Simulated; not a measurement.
The cost of calculations on MnSi23O48

The system is a supercell of composition MnSi23O48 with a charge of +2 per cell. A run at the HSE06 level (72 atoms, 1×1×1 shifted k mesh) took 68 s, on one NVIDIA GB300 GPU and 8 threads of an Arm Neoverse V2.

Cell: 72 atoms, edges of 9.902, 9.902 and 10.886 Å, angles of 90°, 90° and 120°, 12.84 Å³ per atom. Single point with forces, populations and analysis of states, computed with an electronic-structure code. Settings: plane waves to 420 eV with PAW; a 1×1×1 shifted k mesh; spin-polarised; symmetry off. HSE06 took 68 s on one NVIDIA GB300 GPU and 8 threads of an Arm Neoverse V2. Result: gap 0.40 eV, largest force 0.803 eV/Å, net moment 1.00 μB.

The forces show that the atoms are well away from equilibrium.

Starting cell: 72 atoms, edges of 9.902, 9.902 and 10.886 Å, angles of 90°, 90° and 120°, 12.84 Å³ per atom. Its atoms' positions may differ from those above. Relaxation of the atoms, computed with an electronic-structure code. Further output: populations. Settings: plane waves to 420 eV with PAW; a 1×1×1 shifted k mesh; spin-polarised; symmetry off. PBEsol took 28 s on one NVIDIA GB300 GPU and 8 threads of an Arm Neoverse V2. Result: gap 0.13 eV, net moment 1.00 μB.

The HSE06 run was launched with:
    dft run in.yaml --threads 8 --pin off --max-ram 118750MiB --runs-dir r --events-out ev --progress --plain --backend cuda --devices 0,

Each time is the wall time of a single run on a host shared with other jobs, which makes it rough. Other jobs may have used the GPU too. The times of the program are those of a development build of December 2026. With spin, its times can include a search for a lower state. Gaps lie between the cell's highest filled and lowest empty level on the k mesh. The 1×1×1 mesh is coarse, and a denser one would cost more. The results hold for the settings shown, and need not be converged.
